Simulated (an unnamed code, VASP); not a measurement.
# MgI2: results and run times by method

The system is a crystal of composition MgI2. A run at the G₀W₀@PBE level (3 atoms, 4×4×4 k mesh) finished in 24 min in VASP, with 1 MPI rank on an Intel Xeon 6975P-C (Granite Rapids).

Cell: 3 atoms, space group R-3m, edges of 7.298 Å, angles of 33.1°, 34.39 Å³ per atom. Single points, computed with VASP 6.6.1. Settings: no spin polarisation. Each one ran with 1 MPI rank on an Intel Xeon 6975P-C (Granite Rapids).

| Method | Basis | k mesh | Gap (eV) | Pressure (GPa) | Largest force (eV/Å) | Wall time | Notes |
| --- | --- | --- | --- | --- | --- | --- | --- |
| PBE | PAW (I, Mg), 520 eV | 4×4×4 | 3.24 | 1.2 | 0.007 | 34 s | also forces and stress |
| r²SCAN | PAW (I, Mg), 520 eV | 6×6×6 | 3.81 | 0.5 | 0.043 | 4.9 min | also forces, stress and fields on a grid |
| HSE06 | PAW (I, Mg), 520 eV | 4×4×4 | 4.17 | 0.4 | 0.133 | 34 min | also forces and stress |
| G₀W₀@PBE | PAW (I_GW, Mg_GW), 500 eV | 4×4×4 | 4.81 | – | – | 24 min | 158 bands; screening to 100 eV; PRECFOCK = Fast |

At the same numerical settings on the same kind of machine, HSE06 took about 59 times as long as PBE. No ratio to PBE is drawn for r²SCAN or G₀W₀@PBE, since the runs differ in settings. The gap is 0.93 eV wider with HSE06 than with PBE. The 4.81 eV of G₀W₀@PBE is a quasiparticle gap; its starting point has 3.24 eV. The times of r²SCAN and HSE06 include a first step with PBE, which took 53 s and 29 s. Of the 24 min for G₀W₀@PBE, the GW step itself took 16 min.

The cell is the same as above. Single points, computed with the unnamed code. Settings: no spin polarisation.

| Method | Basis | k mesh | Gap (eV) | Pressure (GPa) | Largest force (eV/Å) | Notes |
| --- | --- | --- | --- | --- | --- | --- |
| PBE | PAW, 420 eV | 8×8×8 | 3.27 | 1.1 | 0.011 | also forces, stress and bands on a path |
| r²SCAN | PAW, 500 eV | 8×8×8 | 3.85 | 0.6 | 0.025 | also forces, stress and bands on a path |
| HSE06 | PAW, 420 eV | 4×4×4 | 4.20 | 0.5 | 0.114 | also forces, stress and bands on a path |
| G₀W₀@PBE | PAW, 420 eV | 4×4×4 | 4.97 | – | – | 712 empty bands; screening to 210 eV; contour deformation |

No ratio to PBE is drawn for r²SCAN, HSE06 or G₀W₀@PBE, since the runs differ in hardware or settings. The 4.97 eV of G₀W₀@PBE is a quasiparticle gap; its starting point has 3.26 eV.

Starting cell: 3 atoms, space group R-3m, edges of 7.242 Å, angles of 33.1°, 33.63 Å³ per atom. Relaxation of cell and atoms, computed with VASP 6.6.1. Settings: plane waves to 600 eV with PAW (I, Mg); a 6×6×6 k mesh; no spin polarisation. r²SCAN+rVV10 took 87 min with 1 MPI rank on an AMD EPYC 7R13 (Zen 3). Result: relaxed volume 34.41 Å³/atom, gap 3.78 eV.

The time of r²SCAN+rVV10 includes a first step with PBE, which took 75 s.

Each step of the G₀W₀@PBE (VASP) run was launched with `mpirun -np 1 vasp_std > vasp.out`.

Times are wall-clock times, each measured once on a host shared with other jobs, which makes it rough. Gaps are read on the k mesh, which can miss the band edges. Results belong to these settings; their convergence is not shown here.
